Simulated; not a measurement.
# NaCl: results and run times by method

The system is a crystal of composition NaCl. A run at the r²SCAN level (8 atoms, 6×6×2 k mesh) took 12 s, on 2 threads of an Arm Neoverse V2.

Cell: 8 atoms, space group P6_3mc, edges of 4.403, 4.403 and 14.001 Å, angles of 90°, 90° and 120°, 29.39 Å³ per atom. Single points with forces and stress, run with an electronic-structure code. Settings: a 6×6×2 k mesh; no spin polarisation. Each one ran with 2 threads of an Arm Neoverse V2.
- PBE (plane waves to 420 eV with PAW; also bands on a path): 6.7 s; gap 4.91 eV, pressure 0.7 GPa, largest force 0.005 eV/Å
- r²SCAN (plane waves to 500 eV with PAW): 12 s; gap 5.53 eV, pressure 0.0 GPa, largest force 0.003 eV/Å

No cost ratio is given, since the runs differ in settings.

The r²SCAN run was launched with `dft run input.yaml --threads 2 --pin off --max-ram 3686MiB --backend cpu --events-out ev --progress --plain --runs-dir out`.

Each time is the wall time of a single run on a host shared with other jobs, which makes it rough. The program was a development build of December 2026, and later builds may differ in speed. Gaps are read on the k mesh, which can miss the band edges. Results belong to these settings; their convergence is not shown here.
